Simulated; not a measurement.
# The cost of calculations on MgSiH4BrCl

MgSiH4BrCl has 8 atoms, and is taken here as neutral and with spin multiplicity 1. A run at the CCSD(T)/def2-TZVPP level (220 basis functions) needed 24 s, on 8 threads of an AMD EPYC 9R45 (Zen 5).

Neighbour distances include: Mg–Br 2.67 Å, Mg–Cl 2.19 Å, Mg–Si 2.65 Å, Br–H 1.55 Å. The geometry comes from a search for a transition state. Single points, computed with an electronic-structure code. Each run used 8 threads of an AMD EPYC 9R45 (Zen 5).

| Method | Basis | Energy (hartree) | Correlation energy (hartree) | HOMO–LUMO gap (eV) | Wall time | Notes |
| --- | --- | --- | --- | --- | --- | --- |
| LDA | def2-TZVPP (220 functions) | −3519.23542 | – | – | 0.35 s |  |
| PBE-D4 | def2-TZVPP (220 functions) | −3525.57531 | – | – | 0.50 s |  |
| B97M-V | def2-TZVPP (220 functions) | −3525.72453 | – | – | 1.6 s |  |
| r²SCAN-D4 | def2-TZVPP (220 functions) | −3526.32978 | – | – | 0.95 s |  |
| HF | STO-3G (49 functions) | −3484.35955 | – | – | 0.10 s |  |
| B3LYP-D4 | def2-TZVPP (220 functions) | −3526.52502 | – | – | 0.75 s |  |
| PBE0-D4 | def2-TZVPP (220 functions) | −3525.75004 | – | 5.60 | 0.80 s |  |
| ωB97M-V | def2-TZVPP (220 functions) | −3526.20589 | – | – | 1.8 s |  |
| PBE-QIDH | def2-TZVPP (220 functions) | −3525.23050 | – | – | 1.1 s | 20 frozen orbitals |
| MP2 | def2-QZVPP (412 functions) | −3524.16059 | −1.21159 | – | 4.0 s | 20 frozen orbitals |
| RPA@PBE | def2-TZVPP (220 functions) | −3524.15813 | −1.34270 | – | 1.0 s | 20 frozen orbitals |
| CCSD(T) | def2-TZVPP (220 functions) | −3523.77224 | −0.90376 | – | 24 s | 20 frozen orbitals |

On like hardware and at like settings, PBE-QIDH/def2-TZVPP took about 0.70 times as long as B97M-V/def2-TZVPP, RPA@PBE/def2-TZVPP about 0.61 times and CCSD(T)/def2-TZVPP about 14 times. A ratio under one can come from fewer iterations or a quieter host. No ratio to B97M-V/def2-TZVPP is drawn for B3LYP-D4/def2-TZVPP, PBE0-D4/def2-TZVPP or MP2/def2-QZVPP, because of different settings or a very short run.

The CCSD(T)/def2-TZVPP run was launched with `dft run in.yaml --threads 8 --pin off --events-out ev --progress --plain --max-ram 19148MiB`.

Each time is the wall time of a single run on a shared host, where other jobs can slow it. The times of the program are those of a development build of December 2026. Unless noted, its times include a search for a lower state from other starts. Results belong to these settings; their convergence is not shown here.
